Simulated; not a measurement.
The cost of calculations on C2H3FOSi

C2H3FOSi (SMILES O[SiH]1C=C1F) has 8 atoms, and is taken here as neutral and with spin multiplicity 1. A run at the CCSD(T)/def2-TZVPP level (208 basis functions) finished in 86 s, on 2 threads of an Arm Neoverse V2. Every run below took under five minutes.

Neighbour distances include: Si–O 1.63 Å, Si–C 1.79 to 1.81 Å, C–F 1.32 Å, C–C 1.34 Å. Single points, computed with an electronic-structure code. Each run used 2 threads of an Arm Neoverse V2.

Method      Basis                       Energy (hartree)  Correlation energy (hartree)  HOMO–LUMO gap (eV)  Dipole (D)  Wall time  Notes
BLYP-D4     def2-TZVPP (208 functions)  −542.63248        –                             5.50                –           2.0 s
revPBE-D4   def2-TZVPP (208 functions)  −542.54767        –                             5.51                –           1.9 s
B97M-V      def2-TZVPP (208 functions)  −542.54217        –                             6.17                –           8.5 s
r²SCAN-D4   def2-TZVPP (208 functions)  −542.52301        –                             6.01                1.38        4.2 s      also forces
HSE06-D4    def2-TZVPP (208 functions)  −542.26577        –                             7.08                –           2.9 s
PBE0-D4     def2-TZVPP (208 functions)  −542.28406        –                             7.87                –           2.7 s
r²SCAN0-D4  def2-TZVPP (208 functions)  −542.48333        –                             8.21                –           4.5 s
PBE-QIDH    def2-TZVPP (208 functions)  −542.15715        –                             –                   –           5.5 s      9 frozen orbitals
MP2         def2-QZVPP (388 functions)  −541.81003        −0.97971                      –                   –           16 s       9 frozen orbitals
RPA@PBE     def2-TZVPP (208 functions)  −542.16999        −1.42284                      –                   –           4.6 s      9 frozen orbitals
CCSD(T)     def2-TZVPP (208 functions)  −541.77445        −0.96470                      –                   –           86 s       9 frozen orbitals

On like hardware and at like settings, PBE-QIDH/def2-TZVPP took about 2.8 times as long as BLYP-D4/def2-TZVPP, RPA@PBE/def2-TZVPP about 2.3 times and CCSD(T)/def2-TZVPP about 43 times. No ratio to BLYP-D4/def2-TZVPP is drawn for r²SCAN-D4/def2-TZVPP or MP2/def2-QZVPP, since the runs differ in settings.

The CCSD(T)/def2-TZVPP run was launched with:
    dft run in.yaml --threads 2 --pin off --events-out ev --progress --plain --max-ram 4352MiB

Times are wall-clock times, each measured once on a host shared with other jobs, which makes it rough. The program was a development build of December 2026, and later builds may differ in speed. Unless noted, its times include a search for a lower state from other starts. The results hold for the settings shown, and need not be converged.
